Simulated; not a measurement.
# Timings for BHF2: PBE, CCSD(T) and more

BHF2 has 4 atoms, and is taken here as neutral and with spin multiplicity 1. A run at the CCSD(T)/def2-TZVPP level (107 basis functions) finished in 4.1 s, on 2 threads of an Arm Neoverse V1. Every run below took under ten seconds.

Neighbour distances: B–F 1.25 Å, F–H 0.94 Å. No bond of normal length joins BF and HF, which come within 2.02 Å. Single points, run with an electronic-structure code. Settings: def2-TZVPP (107 functions). Each one ran with 2 threads of an Arm Neoverse V1.

| Method | Energy (hartree) | Correlation energy (hartree) | HOMO–LUMO gap (eV) | Wall time | Notes |
| --- | --- | --- | --- | --- | --- |
| PBE-D4 | −224.98321 | – | – | 0.55 s |  |
| r²SCAN-D4 | −225.10999 | – | – | 1.2 s |  |
| B3LYP-D4 | −225.22525 | – | – | 0.65 s |  |
| PBE0-D4 | −224.98618 | – | 7.29 | 0.60 s |  |
| ωB97M-V | −225.15929 | – | – | 2.2 s |  |
| CCSD(T) | −224.85789 | −0.62507 | – | 4.1 s | 3 frozen orbitals |

On like hardware and at like settings, ωB97M-V took about 1.8 times as long as r²SCAN-D4, and CCSD(T) about 3.4 times. No ratio to r²SCAN-D4 is drawn for B3LYP-D4 or PBE0-D4, because of a very short run.

The CCSD(T) run was launched with `dft run in.yaml --threads 2 --pin off --events-out ev --progress --plain --max-ram 4352MiB`.

Times are wall-clock times, each measured once on a shared host, where other jobs can slow it. The times of the program are those of a development build of December 2026. Unless noted, its times include a search for a lower state from other starts. The results hold for the settings shown, and need not be converged.
